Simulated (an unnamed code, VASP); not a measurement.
CsLi2F3 at 2 levels of theory: results, times and hardware

The system is a crystal of composition CsLi2F3. A relaxation of cell and atoms at the r²SCAN+rVV10 level (6 atoms, 6×6×8 k mesh) finished in 51 s in the unnamed code, on 2 threads of an Intel Xeon 6975P-C (Granite Rapids).

Starting cell: 6 atoms, space group Cmmm, edges of 7.053, 7.053 and 3.090 Å, angles of 90°, 90° and 139.1°, 16.77 Å³ per atom. Relaxation of cell and atoms, computed with the unnamed code. Settings: plane waves to 500 eV with PAW; a 6×6×8 k mesh; no spin polarisation. r²SCAN+rVV10 took 51 s on 2 threads of an Intel Xeon 6975P-C (Granite Rapids). Result: relaxed volume 16.47 Å³/atom, gap 4.61 eV.

The cell is the same as at the start above. Single point with forces, stress and fields on a grid, computed with VASP 6.6.1. Settings: plane waves to 750 eV with PAW (Cs_sv, F, Li_sv); a 6×6×6 k mesh; no spin polarisation. PBEsol result: gap 3.87 eV, pressure 0.0 GPa.

The r²SCAN+rVV10 run was launched with:
    dft run input.yaml --threads 2 --pin off --max-ram 2211MiB --backend cpu --events-out ev --progress --plain --runs-dir out

Times are wall-clock times, each measured once on a host shared with other jobs, which makes it rough. The unnamed code was a development build of December 2026, and later builds may differ in speed. Gaps are read on the k mesh, which can miss the band edges. Results belong to these settings; their convergence is not shown here.
